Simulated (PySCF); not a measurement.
# What KT2 and PBE0 cost for C2H2F6Si

C2H2F6Si (SMILES FC(F)(F)[SiH2]C(F)(F)F) has 11 atoms, and is taken here as neutral and with spin multiplicity 1. An NMR calculation at the PBE0/pcSseg-1 level (170 basis functions) took 23 s in PySCF, on 1 thread of an Arm Neoverse V2. Every run below took under a minute.

Neighbour distances: Si–C 1.93 Å, C–F 1.34 Å, Si–H 1.48 Å. NMR calculations, computed with PySCF 2.14.0 (with in-house routines). Settings: pcSseg-1 (170 functions); density fitting. Each one ran with 1 thread of an Arm Neoverse V2.
- KT2: 23 s; mean C shielding 50.7 ppm, mean H shielding 26.96 ppm, HOMO–LUMO gap 7.23 eV
- PBE0 (also field gradients and fields on a grid): 23 s; mean C shielding 52.1 ppm, mean H shielding 27.01 ppm, HOMO–LUMO gap 9.70 eV

No cost ratio is given, since the runs differ in settings.

Each time is the wall time of a single run on a shared host, where other jobs can slow it. The results hold for the settings shown, and need not be converged.
